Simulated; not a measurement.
# The cost of calculations on C2H6S

C2H6S (SMILES C=C.S) has 9 atoms, and is taken here as neutral and with spin multiplicity 1. A run at the CCSD(T)/def2-TZVPPD level (227 basis functions) needed 26 s, on 4 threads of an Intel Xeon Platinum 8488C (Sapphire Rapids). Every run below took under a minute.

Neighbour distances: C–C 1.32 Å, S–H 1.34 to 1.35 Å, C–H 1.08 Å. No bond of normal length joins H2S and C2H4, which come within 2.69 Å. Single points, run with an electronic-structure code. Each one ran with 4 threads of an Intel Xeon Platinum 8488C (Sapphire Rapids).

| Method | Basis | Energy (hartree) | Correlation energy (hartree) | HOMO–LUMO gap (eV) | Wall time | Notes |
| --- | --- | --- | --- | --- | --- | --- |
| BLYP-D4 | def2-TZVPPD (227 functions) | −477.98687 | – | – | 1.4 s |  |
| PBE-D4 | def2-TZVPPD (227 functions) | −477.73697 | – | – | 1.1 s |  |
| B97M-V | def2-TZVPPD (227 functions) | −477.92297 | – | – | 4.0 s |  |
| r²SCAN-D4 | def2-TZVPPD (227 functions) | −477.94102 | – | – | 1.6 s |  |
| HF | STO-3G (25 functions) | −471.38428 | – | – | 0.10 s |  |
| HSE06-D4 | def2-TZVPPD (227 functions) | −477.76931 | – | – | 1.8 s |  |
| PBE0-D4 | def2-TZVPPD (227 functions) | −477.78232 | – | 7.03 | 1.6 s |  |
| ωB97M-V | def2-TZVPPD (227 functions) | −477.94548 | – | – | 3.9 s |  |
| B2PLYP | def2-TZVPPD (227 functions) | −477.81916 | – | – | 3.2 s | 7 frozen orbitals |
| MP2 | def2-QZVPPD (403 functions) | −477.35582 | −0.56685 | – | 12 s | 7 frozen orbitals |
| CCSD(T) | def2-TZVPPD (227 functions) | −477.37734 | −0.60299 | – | 26 s | 7 frozen orbitals |

With matching settings and hardware, ωB97M-V/def2-TZVPPD took about 3.7 times as long as PBE-D4/def2-TZVPPD, B2PLYP/def2-TZVPPD about 3.1 times and CCSD(T)/def2-TZVPPD about 25 times. No ratio to PBE-D4/def2-TZVPPD is drawn for MP2/def2-QZVPPD, since the runs differ in settings.

The CCSD(T)/def2-TZVPPD run was launched with `dft run in.yaml --threads 4 --pin off --events-out ev --progress --plain --max-ram 9574MiB`.

Times are wall-clock times, each measured once on a shared host, where other jobs can slow it. The times of the program are those of a development build of December 2026. Unless noted, its times include a search for a lower state from other starts. Results belong to these settings; their convergence is not shown here.
